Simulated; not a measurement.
# How long does HSE06 take for Ga97N95?

The system is a supercell of composition Ga97N95 with a charge of −2 per cell. A run at the HSE06 level (192 atoms, 1×1×1 shifted k mesh) finished in 5.2 min, on one NVIDIA GB300 GPU and 8 threads of an Arm Neoverse V2. Every run below took under ten minutes.

Cell: 192 atoms, edges of 12.731, 16.538 and 10.371 Å, angles of 90°, 11.37 Å³ per atom. Single point with forces, populations and analysis of states, run with an electronic-structure code. Settings: plane waves to 420 eV with PAW; a 1×1×1 shifted k mesh; no spin polarisation; symmetry off. HSE06 took 5.2 min on one NVIDIA GB300 GPU and 8 threads of an Arm Neoverse V2. Result: gap 1.53 eV, largest force 0.157 eV/Å.

Another structure of this composition, at the start: 192 atoms, edges of 12.874, 12.874 and 15.731 Å, angles of 90°, 90° and 120°, 11.76 Å³ per atom. Relaxation of the atoms, run with an electronic-structure code. Settings: plane waves to 420 eV with PAW (an earlier set); a 1×1×1 k mesh; no spin polarisation. PBE took 57 s on one NVIDIA H100 GPU and 4 threads of an AMD EPYC 7R13 (Zen 3). Result: gap 0.03 eV.

The HSE06 run was launched with `dft run in.yaml --threads 8 --pin off --max-ram 118750MiB --runs-dir r --events-out ev --progress --plain --backend cuda --devices 0,`.

Each time is the wall time of a single run on a shared host, where other jobs can slow it. Other jobs may have used the GPU too. The times of the program are those of a development build of December 2026. Gaps lie between the cell's highest filled and lowest empty level on the k mesh. Results belong to these settings; their convergence is not shown here.
